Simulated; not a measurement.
SrH4O3: results and run times by method

The system is a periodic cell of composition SrH4O3. A run at the r²SCAN level (16 atoms, 6×4×4 k mesh) needed 1.8 min, on 1 thread of an Arm Neoverse V2.

Cell: 16 atoms, space group P1, edges of 3.803, 5.787 and 7.190 Å, angles of 83°, 89° and 82.1°, 9.72 Å³ per atom. Single points with forces and stress, run with an electronic-structure code. Settings: a 6×4×4 k mesh; no spin polarisation.

Method      Basis        Gap (eV)  Pressure (GPa)  Largest force (eV/Å)  Wall time  Hardware                                        Notes
PBE-D3(BJ)  PAW, 420 eV  4.48      −1.6            0.213                 5.0 s      4 threads, Intel Xeon 6975P-C (Granite Rapids)
r²SCAN      PAW, 500 eV  5.03      −2.9            0.664                 1.8 min    1 thread, Arm Neoverse V2                       also populations, fields on a grid and field gradients

No cost ratio is given, since the runs differ in hardware and settings.

The r²SCAN run was launched with:
    dft run input.yaml --threads 1 --pin off --max-ram 2560MiB --backend cpu --events-out ev --progress --plain --runs-dir out

Times are wall-clock times, each measured once on a shared host, where other jobs can slow it. The times of the program are those of a development build of December 2026. Gaps are read on the k mesh, which can miss the band edges. The results hold for the settings shown, and need not be converged.
